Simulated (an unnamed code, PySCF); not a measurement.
# How long does CCSD(T) take for C5H5NSi?

C5H5NSi (SMILES N#CC1=CC=C[SiH2]1) has 12 atoms, and is taken here as neutral and with spin multiplicity 1. A run at the CCSD(T)/def2-SVP level (127 basis functions) finished in 13 s in the unnamed code, on 2 threads of an Intel Xeon 6975P-C (Granite Rapids).

Neighbour distances include: Si–C 1.87 to 1.89 Å, C–N 1.16 Å, C–C 1.35 to 1.47 Å, Si–H 1.49 Å. NMR calculations, run with PySCF 2.14.0 (with in-house routines). Settings: pcSseg-1 (151 functions); density fitting. Hardware for each run: 1 thread of an Arm Neoverse N1.

| Method | Mean C shielding (ppm) | Mean H shielding (ppm) | HOMO–LUMO gap (eV) |
| --- | --- | --- | --- |
| BP86 | 40.7 | 25.09 | 2.91 |
| KT2 | 53.3 | 25.11 | 2.91 |
| B97-2 | 45.9 | 25.27 | 4.45 |
| PBE0 | 43.1 | 25.07 | 4.73 |
| WP04 | 33.0 | 25.87 | 3.82 |

Neighbour distances include: Si–C 1.87 to 1.89 Å, C–N 1.16 Å, C–C 1.35 to 1.47 Å, Si–H 1.49 Å. Single points, run with the unnamed code. Each one ran with 2 threads of an Intel Xeon 6975P-C (Granite Rapids).

| Method | Basis | Energy (hartree) | Correlation energy (hartree) | Wall time | Notes |
| --- | --- | --- | --- | --- | --- |
| MP2 | def2-TZVPP (298 functions) | −536.76751 | −1.07431 | 12 s | 11 frozen orbitals |
| CCSD(T) | def2-SVP (127 functions) | −536.28591 | −0.97241 | 13 s | 11 frozen orbitals |

No cost ratio is given, since the runs differ in settings.

Another geometry was used too. Neighbour distances include: Si–C 1.89 to 1.91 Å, C–N 1.15 Å, C–C 1.34 to 1.45 Å, Si–H 1.46 Å. Single point, run with the unnamed code. Settings: def2-SVP (127 functions); no search from other starts. r²SCAN-D4 took 2.6 s on 2 threads of an Arm Neoverse V2. Result: energy −537.28164 hartree.

The CCSD(T)/def2-SVP run was launched with `dft run input.yaml --threads 2 --pin off --max-ram 5220MiB --events-out events.jsonl --progress --plain --runs-dir runs`.

Each time is the wall time of a single run on a shared host, where other jobs can slow it. The times of the unnamed code are those of a development build of December 2026. Unless noted, its times include a search for a lower state from other starts. The results hold for the settings shown, and need not be converged.
